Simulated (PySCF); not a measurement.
# How long does TPSSh take for TmCl2?

TmCl2 has 3 atoms, and is taken here as neutral and with spin multiplicity 1. A run at the TPSSh level (67 basis functions) needed 2.2 s in PySCF, on 2 threads of an Arm Neoverse V1, building on an earlier run. Every run below took under ten seconds.

Neighbour distances: Tm–Cl 2.57 Å. Single points with forces, computed with PySCF 2.14.0. Settings: Tm lcecp-0-SVP with ECP59, Cl def2-SVP (67 functions); density fitting; 13 f electrons in the core, outside the multiplicity; started from an earlier run. Each run used 2 threads of an Arm Neoverse V1.

| Method | Energy (hartree) | HOMO–LUMO gap (eV) | Dipole (D) | Wall time |
| --- | --- | --- | --- | --- |
| revPBE | −952.61764 | 3.57 | 3.44 | 1.9 s |
| TPSSh | −952.78628 | 4.63 | 3.57 | 2.2 s |

No cost ratio is given, because of a start from an earlier run.

The TPSSh run was launched with `OMP_NUM_THREADS=2 python run.py`.

Times are wall-clock times, each measured once on a shared host, where other jobs can slow it. The results hold for the settings shown, and need not be converged.
